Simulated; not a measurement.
# C2H5Ga at 2 levels of theory: results, times and hardware

C2H5Ga (SMILES C[CH2][Ga]) has 8 atoms, and is taken here as neutral and with spin multiplicity 3, which need not be its ground state. A run at the PBE0/def2-TZVPD level (173 basis functions) needed 81 s, on 2 threads of an AMD EPYC (Zen 3). Every run below took under five minutes.

Neighbour distances: Ga–C 2.05 Å, C–C 1.53 Å, C–H 1.09 to 1.10 Å. Single point, run with an electronic-structure code. Settings: def2-TZVPD (173 functions); unrestricted. PBE0 took 81 s on 2 threads of an AMD EPYC (Zen 3). Result: energy −2003.65281 hartree.

Another geometry was used too. Neighbour distances: Ga–C 2.16 Å, C–C 1.54 Å, C–H 1.09 to 1.10 Å. Single point, computed with an electronic-structure code. Settings: def2-SVP (85 functions); unrestricted; no search from other starts. r²SCAN-D4 took 23 s on 2 threads of an AMD EPYC (Zen 3). Result: energy −2003.60696 hartree.

The PBE0/def2-TZVPD run was launched with `dft run input.yaml --threads 2 --pin off --max-ram 4350MiB --events-out events.jsonl --progress --plain --runs-dir runs`.

Times are wall-clock times, each measured once on a host shared with other jobs, which makes it rough. The program was a development build of December 2026, and later builds may differ in speed. Unless noted, its times include a search for a lower state from other starts. Results belong to these settings; their convergence is not shown here.
